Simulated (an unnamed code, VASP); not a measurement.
# What r²SCAN cost for Sc2RhAs3

The system is a crystal of composition Sc2RhAs3. A relaxation of cell and atoms at the r²SCAN+rVV10 level (6 atoms, 8×6×4 k mesh) took 5.3 min in the unnamed code, on 2 threads of an Arm Neoverse V2.

Starting cell: 6 atoms, space group Pmm2, edges of 3.060, 4.101 and 8.973 Å, angles of 90°, 18.77 Å³ per atom. Relaxation of cell and atoms, computed with the unnamed code. Settings: plane waves to 500 eV with PAW; an 8×6×4 k mesh; no spin polarisation. r²SCAN+rVV10 took 5.3 min on 2 threads of an Arm Neoverse V2. Result: relaxed volume 19.82 Å³/atom, no gap.

The cell is the same as at the start above. Single point with forces and stress, run with VASP 6.6.1. Settings: plane waves to 500 eV with PAW (As, Rh_pv, Sc_sv); a 6×6×4 k mesh; no spin polarisation; PBEsol with 1 MPI rank on an Intel Xeon. Result: no gap, pressure 0.3 GPa, largest force 0.054 eV/Å.

The r²SCAN+rVV10 run was launched with `dft run input.yaml --threads 2 --pin off --max-ram 2211MiB --backend cpu --events-out ev --progress --plain --runs-dir out`.

Times are wall-clock times, each measured once on a host shared with other jobs, which makes it rough. The unnamed code was a development build of December 2026, and later builds may differ in speed. The results hold for the settings shown, and need not be converged.
